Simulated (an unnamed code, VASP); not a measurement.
# The cost of calculations on SnSi3

The system is a crystal of composition SnSi3. A run at the HSE06 level (8 atoms, 6×6×4 k mesh) needed 2.3 min in the unnamed code, on 8 threads of an Intel Xeon 6975P-C (Granite Rapids).

Cell: 8 atoms, space group C2/m, edges of 4.033, 6.986 and 6.978 Å, angles of 99.2°, 90° and 106.8°, 23.20 Å³ per atom. Single points with forces and stress, run with the unnamed code. Settings: no spin polarisation.
- PBEsol (plane waves to 420 eV with PAW (an earlier set); 6×6×4 mesh): 5.4 s on 3 threads of an Intel Xeon at 2.3 GHz; no gap, pressure 0.0 GPa, largest force 0.007 eV/Å
- r²SCAN (plane waves to 500 eV with PAW (an earlier set); 10×10×6 mesh): 31 s on 4 threads of an AMD EPYC 7R43 (Zen 3); gap 0.29 eV, pressure 0.7 GPa, largest force 0.040 eV/Å
- HSE06 (plane waves to 420 eV with PAW (an earlier set); 6×6×4 mesh; also bands on a path): 2.3 min on 8 threads of an Intel Xeon 6975P-C (Granite Rapids); gap 0.62 eV, pressure 0.4 GPa, largest force 0.067 eV/Å

No ratio to PBEsol is drawn for r²SCAN or HSE06, since the runs differ in hardware and settings. HSE06 gives a gap of 0.62 eV where PBEsol gives none.

Starting cell: 8 atoms, space group C2/m, edges of 4.027, 6.976 and 6.976 Å, angles of 99.6°, 90° and 106.8°, 23.09 Å³ per atom. Relaxations of cell and atoms, run with VASP 6.6.1. Settings: a 6×6×4 k mesh; no spin polarisation.
- PBE (plane waves to 500 eV with PAW (Si, Sn_d)): relaxed volume 23.84 Å³/atom, gap 0.13 eV
- r²SCAN (plane waves to 550 eV with PAW (Si, Sn_d)): relaxed volume 23.36 Å³/atom, gap 0.35 eV

The HSE06 run was launched with `dft run input.yaml --threads 8 --pin off --max-ram 22528MiB --backend cpu --events-out ev --progress --plain --runs-dir out`.

Each time is the wall time of a single run on a shared host, where other jobs can slow it. The unnamed code was a development build of December 2026, and later builds may differ in speed. Gaps are read on the k mesh, which can miss the band edges. Results belong to these settings; their convergence is not shown here.
